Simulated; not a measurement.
# BSiHOF at 4 levels of theory: results, times and hardware

BSiHOF (SMILES FBO[Si]) has 5 atoms, and is taken here as neutral and with spin multiplicity 2. A run at the MP2/def2-TZVPP level (149 basis functions) finished in 14 s, on 1 thread of an Intel Xeon Platinum 8375C (Ice Lake).

Neighbour distances: Si–O 1.67 Å, B–F 1.33 Å, B–O 1.34 Å, B–H 1.20 Å. Single points, run with an electronic-structure code. Settings: unrestricted. Each run used 1 thread of an Intel Xeon Platinum 8375C (Ice Lake).
- PBE0 (def2-TZVPD, 169 functions; also forces): 21 s; energy −489.84119 hartree, dipole 1.13 D
- MP2 (def2-TZVPP, 149 functions; 8 frozen orbitals): 14 s; energy −489.33986 hartree, correlation energy −0.64666 hartree
- CCSD(T) (def2-SVP, 65 functions; 8 frozen orbitals): 6.9 s; energy −488.88155 hartree, correlation energy −0.54035 hartree

No ratio to PBE0/def2-TZVPD is drawn for MP2/def2-TZVPP or CCSD(T)/def2-SVP, since the runs differ in settings.

Another geometry was used too. Neighbour distances: Si–O 1.62 Å, B–F 1.35 Å, B–O 1.31 Å, B–H 1.18 Å. Single point, computed with an electronic-structure code. Settings: def2-SVP (65 functions); unrestricted; no search from other starts. r²SCAN-D4 took 2.8 s on 1 thread of an Intel Xeon Platinum 8375C (Ice Lake). Result: energy −489.70296 hartree.

The MP2/def2-TZVPP run was launched with `dft run input.yaml --threads 1 --pin off --max-ram 2610MiB --events-out events.jsonl --progress --plain --runs-dir runs`.

Each time is the wall time of a single run on a shared host, where other jobs can slow it. The times of the program are those of a development build of December 2026. Unless noted, its times include a search for a lower state from other starts. Results belong to these settings; their convergence is not shown here.
